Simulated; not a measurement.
# How long does CCSD(T) take for C2H3OS?

C2H3OS has 7 atoms, and is taken here with a charge of +1 and with spin multiplicity 1. A run at the CCSD(T)/def2-TZVPP level (177 basis functions) took 29 s, on 2 threads of an Arm Neoverse V2. Every run below took under a minute.

Neighbour distances include: C–S 1.63 to 1.89 Å, C–O 1.26 Å, C–C 1.44 Å, O–H 0.98 Å. Single points, run with an electronic-structure code. Settings: def2-TZVPP (177 functions). Each one ran with 2 threads of an Arm Neoverse V2.
- PBE-D4: 1.4 s; energy −550.83824 hartree
- r²SCAN-D4: 3.1 s; energy −551.06770 hartree
- B3LYP-D4: 1.9 s; energy −551.19625 hartree
- PBE0-D4: 2.0 s; energy −550.86718 hartree, HOMO–LUMO gap 6.35 eV
- ωB97M-V: 6.0 s; energy −551.09751 hartree
- CCSD(T) (8 frozen orbitals): 29 s; energy −550.39903 hartree, correlation energy −0.76944 hartree

With matching settings and hardware, r²SCAN-D4 took about 2.3 times as long as PBE-D4, ωB97M-V about 4.5 times and CCSD(T) about 21 times.

The CCSD(T) run was launched with `dft run in.yaml --threads 2 --pin off --events-out ev --progress --plain --max-ram 4352MiB`.

Each time is the wall time of a single run on a shared host, where other jobs can slow it. The times of the program are those of a development build of December 2026. Unless noted, its times include a search for a lower state from other starts. Results belong to these settings; their convergence is not shown here.
